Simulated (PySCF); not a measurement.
# Timings for C5H8O: KT3 and PBE0

C5H8O (SMILES C=C1CCC1O) has 14 atoms, and is taken here as neutral and with spin multiplicity 1. An NMR calculation at the PBE0/pcSseg-1 level (142 basis functions) took 14 s in PySCF, on 1 thread of an Arm Neoverse V2.

Neighbour distances: C–O 1.40 Å, C–C 1.32 to 1.54 Å, O–H 0.96 Å, C–H 1.08 to 1.10 Å. NMR calculations with field gradients, run with PySCF 2.14.0 (with in-house routines). Settings: density fitting. Hardware for each run: 1 thread of an Arm Neoverse V2.
- KT3 (6-31++G**, 156 functions; also a triplet excitation): 24 s; mean C shielding 121.6 ppm, mean H shielding 28.63 ppm, HOMO–LUMO gap 4.99 eV
- PBE0 (pcSseg-1, 142 functions): 14 s; mean C shielding 105.9 ppm, mean H shielding 28.44 ppm, HOMO–LUMO gap 7.34 eV

No cost ratio is given, since the runs differ in settings.

Each time is the wall time of a single run on a shared host, where other jobs can slow it. The results hold for the settings shown, and need not be converged.
